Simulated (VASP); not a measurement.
# How long does r²SCAN take for LiB2C2?

The system is a crystal of composition LiB2C2. A run at the r²SCAN-D4 level (5 atoms, 10×10×4 k mesh) finished in 4.0 min in VASP, with 1 MPI rank on an Intel Xeon. Every run below took under five minutes.

Cell: 5 atoms, space group P-3m1, edges of 2.715, 2.715 and 7.118 Å, angles of 90°, 90° and 120°, 9.09 Å³ per atom. Single points with forces and stress, computed with VASP 6.6.1. Settings: no spin polarisation.

| Method | Basis | k mesh | Gap (eV) | Pressure (GPa) | Largest force (eV/Å) | Wall time | Hardware | Notes |
| --- | --- | --- | --- | --- | --- | --- | --- | --- |
| PBE | PAW (B, C, Li_sv), 520 eV | 11×11×4 | none | – | 0.004 | 44 s | 1 MPI rank, Intel Xeon Platinum 8488C (Sapphire Rapids) |  |
| PBEsol | PAW (B, C, Li_sv), 750 eV | 11×11×4 | none | −2.5 | 0.036 | 44 s | 1 MPI rank, Intel Xeon Platinum 8481C (Sapphire Rapids) | also fields on a grid |
| r²SCAN-D4 | PAW (B, C, Li_sv), 830 eV | 10×10×4 | none | −3.3 | 0.064 | 4.0 min | 1 MPI rank, Intel Xeon | also fields on a grid |

No ratio to PBE is drawn for r²SCAN-D4, since the runs differ in hardware and settings. The time of r²SCAN-D4 includes a first step with PBE, which took 55 s.

Each step of the r²SCAN-D4 run was launched with `mpirun -np 1 vasp_std > vasp.out`.

Each time is the wall time of a single run on a shared host, where other jobs can slow it. Results belong to these settings; their convergence is not shown here.
